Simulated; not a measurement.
Timings for C10H12O2Zr: LDA, CCSD(T) and more

C10H12O2Zr (SMILES [OH][Zr]12345678([OH])([CH]9[CH]1[CH]2[CH]3[CH]94)[CH]1[CH]5[CH]6[CH]7[CH]18) has 25 atoms, and is taken here as neutral and with spin multiplicity 1. A run at the CCSD(T)/def2-TZVPP level (596 basis functions) finished in 96 s, on one NVIDIA H100 GPU and 11 threads of an AMD EPYC 7R13 (Zen 3). Every run below took under five minutes.

Neighbour distances include: Zr–O 1.99 Å, Zr–C 2.53 to 2.56 Å, C–C 1.40 to 1.42 Å, O–H 0.96 Å. Single points, run with an electronic-structure code. Settings: core potential. Hardware for each run: one NVIDIA H100 GPU and 11 threads of an AMD EPYC 7R13 (Zen 3).

Method     Basis                        Energy (hartree)  Correlation energy (hartree)  HOMO–LUMO gap (eV)  Dipole (D)  Wall time  Notes
LDA        def2-TZVPP (596 functions)   −581.44466        –                             4.40                –           2.1 s
revPBE-D4  def2-TZVPP (596 functions)   −586.13365        –                             4.48                –           2.2 s
B97M-V     def2-TZVPP (596 functions)   −586.18565        –                             4.88                –           3.3 s
r²SCAN-D4  def2-TZVPP (596 functions)   −585.92610        –                             4.81                0.95        3.0 s      also forces
BHLYP-D4   def2-TZVPP (596 functions)   −585.79463        –                             8.19                –           2.2 s
HSE06-D4   def2-TZVPP (596 functions)   −585.53926        –                             5.61                –           2.5 s
PBE0-D4    def2-TZVPP (596 functions)   −585.57147        –                             6.38                –           2.2 s
PBE-QIDH   def2-TZVPP (596 functions)   −585.42603        –                             –                   –           3.9 s      12 frozen orbitals
MP2        def2-QZVPP (1125 functions)  −585.00330        −2.69049                      –                   –           7.0 s      12 frozen orbitals
RPA@PBE    def2-TZVPP (596 functions)   −585.98752        −3.83851                      –                   –           4.7 s      12 frozen orbitals
CCSD(T)    def2-TZVPP (596 functions)   −584.92617        −2.63964                      –                   –           96 s       12 frozen orbitals

No ratio to LDA/def2-TZVPP is drawn for the higher levels, because of different settings or a GPU on a shared host.

The CCSD(T)/def2-TZVPP run was launched with:
    dft run in.yaml --threads 11 --pin off --events-out ev --progress --plain --max-ram 110592MiB --backend cuda --devices 0, --max-vram 75GiB

Each time is the wall time of a single run on a host shared with other jobs, which makes it rough. The program was a development build of December 2026, and later builds may differ in speed. Unless noted, its times include a search for a lower state from other starts. Results belong to these settings; their convergence is not shown here.
